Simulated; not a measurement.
How long does CCSD(T) take for CH3GeO?

CH3GeO has 6 atoms, and is taken here with a charge of +1 and with spin multiplicity 1. A run at the CCSD(T)/def2-TZVPP level (152 basis functions) finished in 27 s, on 2 threads of an Arm Neoverse V2. Every run below took under a minute.

Neighbour distances: Ge–C 1.81 Å, C–O 1.23 Å, Ge–H 1.52 Å, O–H 0.99 Å. Single points, run with an electronic-structure code. Settings: def2-TZVPP (152 functions). Each run used 2 threads of an Arm Neoverse V2.

Method     Energy (hartree)  Correlation energy (hartree)  HOMO–LUMO gap (eV)  Wall time  Notes
PBE-D4     −2191.33986       –                             –                   1.4 s
r²SCAN-D4  −2191.70627       –                             –                   3.0 s
B3LYP-D4   −2191.82936       –                             –                   1.9 s
PBE0-D4    −2191.38548       –                             4.07                1.6 s
ωB97M-V    −2191.61655       –                             –                   6.5 s
CCSD(T)    −2190.16479       −0.66379                      –                   27 s       11 frozen orbitals

On like hardware and at like settings, r²SCAN-D4 took about 2.2 times as long as PBE-D4, ωB97M-V about 4.8 times and CCSD(T) about 20 times.

The CCSD(T) run was launched with:
    dft run in.yaml --threads 2 --pin off --events-out ev --progress --plain --max-ram 4352MiB

Each time is the wall time of a single run on a host shared with other jobs, which makes it rough. The program was a development build of December 2026, and later builds may differ in speed. Unless noted, its times include a search for a lower state from other starts. Results belong to these settings; their convergence is not shown here.
